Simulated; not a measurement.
# What HF and r²SCAN cost for C2H3K

C2H3K has 6 atoms, and is taken here as neutral and with spin multiplicity 1. A run at the r²SCAN-D4/def2-SVP level (67 basis functions) needed 1.2 s, on 2 threads of an Arm Neoverse V1. Every run below took under ten seconds.

Neighbour distances: C–C 1.19 Å, K–H 1.79 Å, C–H 1.05 Å. No bond of normal length joins C2H2 and KH, which come within 2.93 Å. Single points, computed with an electronic-structure code. Each one ran with 2 threads of an Arm Neoverse V1.
- r²SCAN-D4 (def2-SVP, 67 functions; no search from other starts): 1.2 s; energy −677.55170 hartree
- HF (STO-3G, 26 functions): 0.10 s; energy −669.41091 hartree

No cost ratio is given, since the runs differ in settings.

The r²SCAN-D4/def2-SVP run was launched with `dft run input.yaml --threads 2 --pin off --max-ram 4350MiB --events-out events.jsonl --progress --plain --runs-dir runs`.

Each time is the wall time of a single run on a shared host, where other jobs can slow it. The times of the program are those of a development build of December 2026. Unless noted, its times include a search for a lower state from other starts. The results hold for the settings shown, and need not be converged.
